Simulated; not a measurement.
# Timings for BSiH4: PBE, CCSD(T) and more

BSiH4 has 6 atoms, and is taken here with a charge of +1 and with spin multiplicity 1. A run at the CCSD(T)/def2-TZVPP level (129 basis functions) finished in 3.4 s, on 2 threads of an Arm Neoverse V2. Every run below took under ten seconds.

Neighbour distances: B–Si 1.88 Å, Si–H 1.49 Å, B–H 1.17 to 1.27 Å. Single points, run with an electronic-structure code. Settings: def2-TZVPP (129 functions). Each one ran with 2 threads of an Arm Neoverse V2.
- PBE-D4: 0.85 s; energy −316.18036 hartree
- r²SCAN-D4: 1.6 s; energy −316.32574 hartree
- B3LYP-D4: 1.1 s; energy −316.40795 hartree
- PBE0-D4: 0.90 s; energy −316.21227 hartree, HOMO–LUMO gap 5.50 eV
- ωB97M-V: 3.4 s; energy −316.32666 hartree
- CCSD(T) (6 frozen orbitals): 3.4 s; energy −315.85166 hartree, correlation energy −0.26760 hartree

At the same numerical settings on the same kind of machine, ωB97M-V took about 2.1 times as long as r²SCAN-D4, and CCSD(T) about 2.1 times. No ratio to r²SCAN-D4 is drawn for PBE0-D4, because of a very short run.

The CCSD(T) run was launched with `dft run in.yaml --threads 2 --pin off --events-out ev --progress --plain --max-ram 4352MiB`.

Each time is the wall time of a single run on a host shared with other jobs, which makes it rough. The program was a development build of December 2026, and later builds may differ in speed. Unless noted, its times include a search for a lower state from other starts. Results belong to these settings; their convergence is not shown here.
